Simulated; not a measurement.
# How long does CCSD(T) take for CuBr2?

CuBr2 has 3 atoms, and is taken here with a charge of +1 and with spin multiplicity 1. A run at the CCSD(T)/def2-TZVPPD level (181 basis functions) needed 13 s, on 4 threads of an Intel Xeon 6975P-C (Granite Rapids). Every run below took under a minute.

Neighbour distances: Br–Br 2.30 Å, Cu–Br 2.34 Å. Single points, computed with an electronic-structure code. Each one ran with 4 threads of an Intel Xeon 6975P-C (Granite Rapids).

| Method | Basis | Energy (hartree) | Correlation energy (hartree) | HOMO–LUMO gap (eV) | Wall time | Notes |
| --- | --- | --- | --- | --- | --- | --- |
| PBE-D4 | def2-TZVPPD (181 functions) | −6787.54573 | – | – | 1.1 s |  |
| revPBE-D4 | def2-TZVPPD (181 functions) | −6788.02602 | – | – | 1.3 s |  |
| B97M-V | def2-TZVPPD (181 functions) | −6787.28409 | – | – | 3.2 s |  |
| r²SCAN-D4 | def2-TZVPPD (181 functions) | −6788.50662 | – | – | 1.6 s |  |
| HF | STO-3G (54 functions) | −6709.44169 | – | – | 2.8 s |  |
| B3LYP-D4 | def2-TZVPPD (181 functions) | −6788.66511 | – | – | 1.9 s |  |
| PBE0-D4 | def2-TZVPPD (181 functions) | −6787.72159 | – | 4.33 | 1.9 s |  |
| ωB97M-V | def2-TZVPPD (181 functions) | −6788.18380 | – | – | 4.5 s |  |
| B2PLYP | def2-TZVPPD (181 functions) | −6787.51413 | – | – | 3.3 s | 27 frozen orbitals |
| MP2 | def2-QZVPPD (296 functions) | −6785.35397 | −1.68399 | – | 10 s | 27 frozen orbitals |
| CCSD(T) | def2-TZVPPD (181 functions) | −6784.53774 | −1.00747 | – | 13 s | 27 frozen orbitals |

On like hardware and at like settings, ωB97M-V/def2-TZVPPD took about 4.3 times as long as PBE-D4/def2-TZVPPD, B2PLYP/def2-TZVPPD about 3.2 times and CCSD(T)/def2-TZVPPD about 12 times. No ratio to PBE-D4/def2-TZVPPD is drawn for MP2/def2-QZVPPD, since the runs differ in settings.

The CCSD(T)/def2-TZVPPD run was launched with `dft run in.yaml --threads 4 --pin off --events-out ev --progress --plain --max-ram 9574MiB`.

Each time is the wall time of a single run on a host shared with other jobs, which makes it rough. The program was a development build of December 2026, and later builds may differ in speed. Unless noted, its times include a search for a lower state from other starts. The results hold for the settings shown, and need not be converged.
